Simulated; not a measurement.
# What HF and r²SCAN cost for AlSnH3SO

AlSnH3SO has 7 atoms, and is taken here as neutral and with spin multiplicity 1. A run at the r²SCAN-D4/def2-SVP level (91 basis functions) took 1.5 s, on 1 thread of an Intel Xeon 6975P-C (Granite Rapids).

Neighbour distances include: Sn–O 2.04 Å, Al–S 2.19 Å, Al–O 1.67 Å, Sn–H 1.89 Å. Single points, computed with an electronic-structure code. Hardware for each run: 1 thread of an Intel Xeon 6975P-C (Granite Rapids).

| Method | Basis | Energy (hartree) | Wall time | Notes |
| --- | --- | --- | --- | --- |
| r²SCAN-D4 | def2-SVP (91 functions) | −931.76707 | 1.5 s | no search from other starts; core potential |
| HF | STO-3G (53 functions) | −6671.09546 | 0.52 s |  |

No ratio is drawn from the two times, since the runs differ in settings.

The r²SCAN-D4/def2-SVP run was launched with `dft run input.yaml --threads 1 --pin off --max-ram 2610MiB --events-out events.jsonl --progress --plain --runs-dir runs`.

Times are wall-clock times, each measured once on a shared host, where other jobs can slow it. The program was a development build of December 2026, and later builds may differ in speed. Unless noted, its times include a search for a lower state from other starts. The results hold for the settings shown, and need not be converged.
